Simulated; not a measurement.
# Timings for C2H5BrSi: PBE, CCSD(T) and more

C2H5BrSi (SMILES [SiH3]C=CBr) has 9 atoms, and is taken here as neutral and with spin multiplicity 1. A run at the CCSD(T)/def2-TZVPP level (222 basis functions) took 2.8 min, on 4 threads of an Arm Neoverse N1. Every run below took under five minutes.

Neighbour distances include: C–Br 1.89 Å, Si–C 1.86 Å, C–C 1.32 Å, Si–H 1.49 Å. Single points, computed with an electronic-structure code. Each one ran with 4 threads of an Arm Neoverse N1.

| Method | Basis | Energy (hartree) | Correlation energy (hartree) | HOMO–LUMO gap (eV) | Dipole (D) | Wall time | Notes |
| --- | --- | --- | --- | --- | --- | --- | --- |
| PBE-D4 | def2-TZVPP (222 functions) | −2942.23637 | – | 4.63 | 0.77 | 3.4 s | also forces |
| r²SCAN-D4 | def2-TZVPP (222 functions) | −2942.78755 | – | 5.03 | 0.88 | 7.0 s | also forces |
| B3LYP-D4 | def2-TZVPP (222 functions) | −2942.94579 | – | 6.27 | 0.88 | 7.0 s | also forces |
| PBE0-D4 | def2-TZVPP (222 functions) | −2942.36345 | – | 6.70 | – | 4.4 s |  |
| ωB97X-V | def2-TZVPP (222 functions) | −2942.57246 | – | 11.17 | – | 12 s |  |
| B2PLYP | def2-TZVPP (222 functions) | −2942.29974 | – | – | – | 8.0 s | 16 frozen orbitals |
| MP2 | def2-QZVPP (423 functions) | −2941.14424 | −1.07290 | – | – | 30 s | 16 frozen orbitals |
| CCSD(T) | def2-TZVPP (222 functions) | −2940.80581 | −0.79638 | – | – | 2.8 min | 16 frozen orbitals |

With matching settings and hardware, r²SCAN-D4/def2-TZVPP took about 2.1 times as long as PBE-D4/def2-TZVPP, and B3LYP-D4/def2-TZVPP about 2.1 times. No ratio to PBE-D4/def2-TZVPP is drawn for the other higher levels, since the runs differ in settings.

The CCSD(T)/def2-TZVPP run was launched with `dft run in.yaml --threads 4 --pin off --events-out ev --progress --plain --max-ram 10444MiB`.

Times are wall-clock times, each measured once on a shared host, where other jobs can slow it. The times of the program are those of a development build of December 2026. Unless noted, its times include a search for a lower state from other starts. Results belong to these settings; their convergence is not shown here.
